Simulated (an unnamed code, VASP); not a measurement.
What r²SCAN cost for Al11

The system is a slab of composition Al11. A run at the r²SCAN level (11 atoms, 8×12×1 k mesh) needed 51 min in VASP, with 1 MPI rank on a virtual AMD Turin.

Starting cell: 11 atoms, edges of 4.050, 2.864 and 30.319 Å, angles of 90°. Relaxation of the atoms, run with the unnamed code. Settings: plane waves to 420 eV with PAW (an earlier set); an 8×11×1 k mesh; no spin polarisation; PBEsol. Result: no gap.

Another structure of this composition: 11 atoms, edges of 3.991, 2.822 and 30.110 Å, angles of 90°. Single point with forces, stress and fields on a grid, computed with VASP 6.6.1. Settings: plane waves to 520 eV with PAW (Al); an 8×12×1 k mesh; no spin polarisation. r²SCAN took 51 min with 1 MPI rank on a virtual AMD Turin. Result: no gap, largest force 0.238 eV/Å.

The time of r²SCAN includes a first step with PBE, which took 8.9 min. A busy host probably lengthened the run of r²SCAN.

Each step of the r²SCAN run was launched with:
    mpirun -np 1 vasp_std > vasp.out

Times are wall-clock times, each measured once on a host shared with other jobs, which makes it rough. The unnamed code was a development build of December 2026. Results belong to these settings; their convergence is not shown here.
